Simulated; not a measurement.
AlN2: results and run times by method

AlN2 has 3 atoms, and is taken here as neutral and with spin multiplicity 4, which need not be its ground state. A run at the CCSDT(Q)/cc-pVTZ level (94 basis functions) took 49 s, on one NVIDIA H100 GPU and 2 threads of an AMD EPYC 7R13 (Zen 3). Every run below took under a minute.

Neighbour distances: Al–N 1.79 Å, N–N 1.14 Å. Single points, computed with an electronic-structure code.

Method    Basis                       Energy (hartree)  Correlation energy (hartree)  Wall time  Hardware                                            Notes
PBE       cc-pVTZ (94 functions)      −351.62204        –                             9.5 s      1 × NVIDIA H100 + 2 threads, AMD EPYC 7R13 (Zen 3)  unrestricted
r²SCAN    cc-pVTZ (94 functions)      −351.79899        –                             11 s       1 × NVIDIA H100 + 2 threads, AMD EPYC 7R13 (Zen 3)  unrestricted
HF        cc-pVTZ (94 functions)      −350.79016        –                             2.8 s      1 thread, AMD EPYC 7R13 (Zen 3)                     unrestricted
B3LYP     cc-pVTZ (94 functions)      −351.88448        –                             12 s       1 × NVIDIA H100 + 2 threads, AMD EPYC 7R13 (Zen 3)  unrestricted
PBE0      cc-pVTZ (94 functions)      −351.63195        –                             11 s       1 × NVIDIA H100 + 2 threads, AMD EPYC 7R13 (Zen 3)  unrestricted
ωB97M-V   cc-pVTZ (94 functions)      −351.81187        –                             11 s       1 × NVIDIA H100 + 2 threads, AMD EPYC 7R13 (Zen 3)  unrestricted
B2PLYP    cc-pVTZ (94 functions)      −351.67151        –                             17 s       1 × NVIDIA H100 + 2 threads, AMD EPYC 7R13 (Zen 3)  7 frozen orbitals; unrestricted
MP2       cc-pVDZ (46 functions)      −351.08824        −0.35299                      3.9 s      1 thread, Arm Neoverse N1                           7 frozen orbitals; restricted open-shell; also forces
RPA@PBE   cc-pVTZ (94 functions)      −351.41837        −0.67018                      14 s       1 × NVIDIA H100 + 2 threads, AMD EPYC 7R13 (Zen 3)  7 frozen orbitals; unrestricted
CCSD(T)   cc-pVTZ (94 functions)      −351.22374        −0.43357                      22 s       1 × NVIDIA H100 + 2 threads, AMD EPYC 7R13 (Zen 3)  7 frozen orbitals; unrestricted
CCSD(T)   def2-QZVPP (184 functions)  −351.26119        −0.45857                      29 s       4 threads, Intel Xeon 6975P-C (Granite Rapids)      7 frozen orbitals; unrestricted
CCSDT(Q)  cc-pVTZ (94 functions)      −351.22726        −0.43710                      49 s       1 × NVIDIA H100 + 2 threads, AMD EPYC 7R13 (Zen 3)  7 frozen orbitals; unrestricted

No ratio to PBE/cc-pVTZ is drawn for the higher levels, because of different hardware or settings or searches for a lower state. ⟨S²⟩ of the unrestricted determinant reaches 3.98, against 3.75 for a pure spin state. CCSDT(Q)/cc-pVTZ lies 3.52 millihartree below CCSD(T)/cc-pVTZ. The T1 diagnostic reaches 0.050, so coupled cluster is less dependable here than usual.

Another geometry was used too. Neighbour distances: Al–N 1.98 Å, N–N 1.13 Å. Single points, run with an electronic-structure code.

Method               Basis                   Energy (hartree)  Wall time  Hardware                                            Notes
PBE                  cc-pVTZ (94 functions)  −351.61514        4.6 s      1 × NVIDIA H100 + 2 threads, AMD EPYC 7R13 (Zen 3)  unrestricted
FIC-NEVPT4(SD)(7,6)  STO-3G (19 functions)   −346.42640        1.3 s      1 thread, Arm Neoverse V1                           restricted open-shell

No ratio is drawn from the two times, since the runs differ in hardware and settings.

The CCSDT(Q)/cc-pVTZ run was launched with:
    dft run in.yaml --threads 2 --pin off --events-out ev --progress --plain --max-ram 24576MiB --backend cuda --devices 0, --max-vram 18GiB

Times are wall-clock times, each measured once on a shared host, where other jobs can slow it. Other jobs may have used the GPU too. The program was a development build of December 2026, and later builds may differ in speed. Unless noted, its times include a search for a lower state from other starts. The results hold for the settings shown, and need not be converged.
